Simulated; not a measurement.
# C6H9NO: results and run times by method

C6H9NO (SMILES C=COC1=C(N)CC1) has 17 atoms, and is taken here as neutral and with spin multiplicity 1. A run at the CCSD(T)/def2-SVP level (157 basis functions) needed 2.4 min, on 2 threads of an Intel Xeon at 2.5 GHz (Skylake/Cascade Lake). Every run below took under five minutes.

Neighbour distances include: C–O 1.35 to 1.36 Å, C–N 1.37 Å, C–C 1.34 to 1.56 Å, N–H 1.01 Å. Single points, run with an electronic-structure code. Each run used 2 threads of an Intel Xeon at 2.5 GHz (Skylake/Cascade Lake).
- MP2 (def2-TZVPP, 374 functions; 8 frozen orbitals): 47 s; energy −363.22669 hartree, correlation energy −1.41878 hartree
- CCSD(T) (def2-SVP, 157 functions; 8 frozen orbitals): 2.4 min; energy −362.65721 hartree, correlation energy −1.26030 hartree

No ratio is drawn from the two times, since the runs differ in settings.

Another geometry was used too. Neighbour distances include: C–O 1.35 to 1.37 Å, C–N 1.38 Å, C–C 1.33 to 1.55 Å, N–H 1.01 Å. Single point, computed with an electronic-structure code. Settings: def2-SVP (157 functions); no search from other starts. r²SCAN-D4 took 6.9 s on 2 threads of an Intel Xeon at 2.5 GHz (Skylake/Cascade Lake). Result: energy −363.46831 hartree, HOMO–LUMO gap 4.33 eV.

The CCSD(T)/def2-SVP run was launched with `dft run input.yaml --threads 2 --pin off --max-ram 5220MiB --events-out events.jsonl --progress --plain --runs-dir runs`.

Times are wall-clock times, each measured once on a host shared with other jobs, which makes it rough. The program was a development build of December 2026, and later builds may differ in speed. Unless noted, its times include a search for a lower state from other starts. Results belong to these settings; their convergence is not shown here.
